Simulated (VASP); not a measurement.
# The cost of calculations on Rb2TlInCl6

The system is a crystal of composition Rb2TlInCl6. A run at the r²SCAN level (10 atoms, 4×4×4 k mesh) finished in 9.0 min in VASP, with 1 MPI rank on an Intel Xeon (Emerald Rapids). Every run below took under ten minutes.

Cell: 10 atoms, space group Fm-3m, edges of 7.904 Å, angles of 60°, 34.91 Å³ per atom. Single points with forces and stress, run with VASP 6.6.1. Settings: a 4×4×4 k mesh; no spin polarisation.

| Method | Basis | Gap (eV) | Pressure (GPa) | Largest force (eV/Å) | Wall time | Hardware |
| --- | --- | --- | --- | --- | --- | --- |
| PBEsol | PAW (Cl, In_d, Rb_sv, Tl_d), 520 eV | 2.34 | −1.3 | 0.103 | 4.7 min | 1 MPI rank, virtual AMD Turin |
| r²SCAN | PAW (Cl, In_d, Rb_sv, Tl_d), 550 eV | 2.89 | −1.0 | 0.139 | 9.0 min | 1 MPI rank, Intel Xeon (Emerald Rapids) |

No ratio is drawn from the two times, since the runs differ in hardware and settings. The time of r²SCAN includes a first step with PBE, which took 2.6 min. A busy host probably lengthened the run of PBEsol.

Each step of the r²SCAN run was launched with `mpirun -np 1 vasp_std > vasp.out`.

Times are wall-clock times, each measured once on a host shared with other jobs, which makes it rough. Gaps are read on the k mesh, which can miss the band edges. The results hold for the settings shown, and need not be converged.
